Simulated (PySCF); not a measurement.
# ZnBF3 at 5 levels of theory: results, times and hardware

ZnBF3 has 5 atoms, and is taken here with a charge of +2 and with spin multiplicity 1. A run at the PBE0-D3(BJ)/def2-TZVP level (172 basis functions) needed 3.8 s in PySCF, on 1 thread of an Arm Neoverse V1. Every run below took under ten seconds.

Neighbour distances: Zn–F 1.72 Å, B–F 1.23 Å. No bond of normal length joins ZnF and BF2, which come within 112.29 Å. Single points, computed with PySCF 2.14.0 (with in-house routines). Settings: def2-TZVP (172 functions); density fitting. Each one ran with 1 thread of an Arm Neoverse V1.

| Method | Energy (hartree) | HOMO–LUMO gap (eV) | Wall time |
| --- | --- | --- | --- |
| OPBE | −2103.60695 | 2.60 | 6.5 s |
| r²SCAN-D3(BJ) | −2103.12096 | 3.05 | 8.8 s |
| BHandHLYP | −2103.12317 | 7.71 | 3.6 s |
| PBE0-D3(BJ) | −2102.70817 | 5.18 | 3.8 s |
| ωB97X-D3(BJ) | −2103.26056 | 9.87 | 5.2 s |

At the same numerical settings on the same kind of machine, PBE0-D3(BJ) took about 0.58 times as long as OPBE. A ratio under one can come from fewer iterations or a quieter host. No ratio to OPBE is drawn for r²SCAN-D3(BJ), since the runs differ in settings.

Each time is the wall time of a single run on a host shared with other jobs, which makes it rough. The results hold for the settings shown, and need not be converged.
